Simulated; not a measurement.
# C4H8OSi at 3 levels of theory: results, times and hardware

C4H8OSi (SMILES C#C[SiH](O)CC) has 14 atoms, and is taken here as neutral and with spin multiplicity 1. A run at the CCSD(T)/def2-SVP level (128 basis functions) took 27 s, on 2 threads of an Arm Neoverse V1. Every run below took under a minute.

Neighbour distances include: Si–O 1.67 Å, Si–C 1.85 to 1.87 Å, C–C 1.22 to 1.53 Å, Si–H 1.49 Å. Single points, run with an electronic-structure code. Each run used 2 threads of an Arm Neoverse V1.

| Method | Basis | Energy (hartree) | Correlation energy (hartree) | Wall time | Notes |
| --- | --- | --- | --- | --- | --- |
| MP2 | def2-TZVPP (309 functions) | −521.05483 | −1.01476 | 11 s | 10 frozen orbitals |
| CCSD(T) | def2-SVP (128 functions) | −520.56665 | −0.90499 | 27 s | 10 frozen orbitals |

No cost ratio is given, since the runs differ in settings.

Another geometry was used too. Neighbour distances include: Si–O 1.63 Å, Si–C 1.85 to 1.91 Å, C–C 1.20 to 1.53 Å, Si–H 1.47 Å. Single point, run with an electronic-structure code. Settings: def2-SVP (128 functions); no search from other starts. r²SCAN-D4 took 2.4 s on 2 threads of an Arm Neoverse V1. Result: energy −521.51228 hartree.

The CCSD(T)/def2-SVP run was launched with `dft run input.yaml --threads 2 --pin off --max-ram 4350MiB --events-out events.jsonl --progress --plain --runs-dir runs`.

Times are wall-clock times, each measured once on a shared host, where other jobs can slow it. The program was a development build of December 2026, and later builds may differ in speed. Unless noted, its times include a search for a lower state from other starts. Results belong to these settings; their convergence is not shown here.
